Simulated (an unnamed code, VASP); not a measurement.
Ba8Hf8O25: PBEsol and HSE06

The system is a supercell of composition Ba8Hf8O25 with a charge of −1 per cell. A run at the HSE06 level (41 atoms, 1×1×1 shifted k mesh) needed 19 s in the unnamed code, on one NVIDIA GB200 GPU and 8 threads of an Arm Neoverse V2.

Cell: 41 atoms, edges of 8.315 Å, angles of 90°, 14.02 Å³ per atom. Single point with forces, populations and analysis of states, run with the unnamed code. Settings: plane waves to 420 eV with PAW; a 1×1×1 shifted k mesh; spin-polarised; symmetry off. HSE06 took 19 s on one NVIDIA GB200 GPU and 8 threads of an Arm Neoverse V2. Result: gap 3.47 eV, largest force 0.290 eV/Å, net moment 1.00 μB.

The cell is the same as above. Single point with forces, stress, populations and fields on a grid, computed with VASP 6.6.1. Settings: plane waves to 520 eV with PAW (Ba_sv, Hf_pv, O); a 1×1×1 shifted k mesh; spin-polarised; symmetry off; PBEsol with 1 MPI rank on an Intel Xeon Platinum 8488C (Sapphire Rapids). Result: largest force 0.269 eV/Å, net moment 1.00 μB.

The HSE06 run was launched with:
    dft run in.yaml --threads 8 --pin off --max-ram 118750MiB --runs-dir r --events-out ev --progress --plain --backend cuda --devices 0, --max-vram 170GiB

Times are wall-clock times, each measured once on a shared host, where other jobs can slow it. Other jobs may have used the GPU too. The unnamed code was a development build of December 2026, and later builds may differ in speed. With spin, its times can include a search for a lower state. Gaps lie between the cell's highest filled and lowest empty level on the k mesh. The 1×1×1 mesh is coarse, and a denser one would cost more. The results hold for the settings shown, and need not be converged.
